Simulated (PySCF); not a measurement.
C6H11FP2 at 2 levels of theory: results, times and hardware

C6H11FP2 (SMILES CC=P1(P)C=C(F)CC1) has 20 atoms, and is taken here as neutral and with spin multiplicity 1. An NMR calculation at the PBE0/pcSseg-1 level (222 basis functions) finished in 48 s in PySCF, on 1 thread of an Arm Neoverse V2. Every run below took under a minute.

Neighbour distances include: P–P 2.31 Å, C–P 1.68 to 1.84 Å, C–F 1.32 Å, C–C 1.34 to 1.53 Å. NMR calculations, run with PySCF 2.14.0 (with in-house routines). Settings: pcSseg-1 (222 functions); density fitting. Each run used 1 thread of an Arm Neoverse V2.

Method  Mean C shielding (ppm)  Mean H shielding (ppm)  HOMO–LUMO gap (eV)  Wall time  Notes
PBE0    118.5                   28.76                   4.62                48 s       continuum solvent, chloroform
WP04    104.6                   29.29                   3.45                46 s

No cost ratio is given, since the runs differ in settings.

Each time is the wall time of a single run on a host shared with other jobs, which makes it rough. The results hold for the settings shown, and need not be converged.
